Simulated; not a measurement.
# The cost of calculations on C5H5NOS2

C5H5NOS2 (SMILES CC(=S)Oc1cncs1) has 14 atoms, and is taken here as neutral and with spin multiplicity 1. A run at the r²SCAN-D4/def2-SVP level (159 basis functions) took 2.7 s, on 4 threads of an Arm Neoverse V1. Every run below took under ten seconds.

Neighbour distances include: C–S 1.63 to 1.74 Å, C–O 1.34 to 1.36 Å, C–N 1.28 to 1.35 Å, C–C 1.37 to 1.49 Å. Single points, run with an electronic-structure code. Hardware for each run: 4 threads of an Arm Neoverse V1.
- r²SCAN-D4 (def2-SVP, 159 functions; no search from other starts): 2.7 s; energy −1119.15084 hartree
- HF (STO-3G, 58 functions): 0.30 s; energy −1103.81263 hartree

No ratio is drawn from the two times, since the runs differ in settings.

The r²SCAN-D4/def2-SVP run was launched with `dft run input.yaml --threads 4 --pin off --max-ram 7830MiB --events-out events.jsonl --progress --plain --runs-dir runs`.

Each time is the wall time of a single run on a shared host, where other jobs can slow it. The program was a development build of December 2026, and later builds may differ in speed. Unless noted, its times include a search for a lower state from other starts. Results belong to these settings; their convergence is not shown here.
